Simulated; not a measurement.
# BSiNH6OF2 at 2 levels of theory: results, times and hardware

BSiNH6OF2 has 12 atoms, and is taken here as neutral and with spin multiplicity 1. A geometry optimisation at the PBE0-D4/def2-SVP level (118 basis functions) finished in 22 s, on 4 threads of an Arm Neoverse V2. Every run below took under a minute.

Neighbour distances at the start include: Si–O 1.67 Å, B–F 1.32 Å, B–N 1.48 Å, Si–H 1.49 to 1.50 Å. No bond of normal length joins BNH2F2 and SiH4O, which come within 2.25 Å. Geometry optimisation, computed with an electronic-structure code. Settings: def2-SVP (118 functions). PBE0-D4 took 22 s on 4 threads of an Arm Neoverse V2. Result: energy −646.96131 hartree, dipole 3.75 D.

Neighbour distances at the start include: Si–O 1.69 Å, B–F 1.33 to 1.34 Å, B–N 1.48 Å, Si–H 1.50 to 1.51 Å. No bond of normal length joins BNH2F2 and SiH4O, which come within 2.32 Å. Geometry optimisation, computed with an electronic-structure code. Settings: def2-SVP (118 functions). PBE took 13 s on 2 threads of an AMD EPYC 9R45 (Zen 5). Result: energy −646.91057 hartree, dipole 3.76 D.

The PBE0-D4 run was launched with `dft run input.yaml --threads 4 --pin off --max-ram 5120MiB --backend cpu --events-out ev --progress --plain --runs-dir out`.

Times are wall-clock times, each measured once on a host shared with other jobs, which makes it rough. The program was a development build of December 2026, and later builds may differ in speed. Unless noted, its times include a search for a lower state from other starts. The results hold for the settings shown, and need not be converged.
